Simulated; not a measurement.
What HF and r²SCAN cost for C3H5AlZn

C3H5AlZn has 10 atoms, and is taken here as neutral and with spin multiplicity 1. A run at the r²SCAN-D4/def2-SVP level (116 basis functions) finished in 3.9 s, on 2 threads of an Intel Xeon at 2.5 GHz (Skylake/Cascade Lake). Every run below took under ten seconds.

Neighbour distances include: Zn–Al 2.50 Å, Al–C 2.02 Å, C–C 1.29 to 1.32 Å, Al–H 1.57 Å. Single points, run with an electronic-structure code. Hardware for each run: 2 threads of an Intel Xeon at 2.5 GHz (Skylake/Cascade Lake).

Method     Basis                     Energy (hartree)  HOMO–LUMO gap (eV)  Wall time  Notes
r²SCAN-D4  def2-SVP (116 functions)  −2138.53471       3.30                3.9 s      no search from other starts
HF         STO-3G (47 functions)     −2111.28989       –                   4.8 s

No ratio is drawn from the two times, since the runs differ in settings.

The r²SCAN-D4/def2-SVP run was launched with:
    dft run input.yaml --threads 2 --pin off --max-ram 4350MiB --events-out events.jsonl --progress --plain --runs-dir runs

Each time is the wall time of a single run on a shared host, where other jobs can slow it. The program was a development build of December 2026, and later builds may differ in speed. Unless noted, its times include a search for a lower state from other starts. The results hold for the settings shown, and need not be converged.
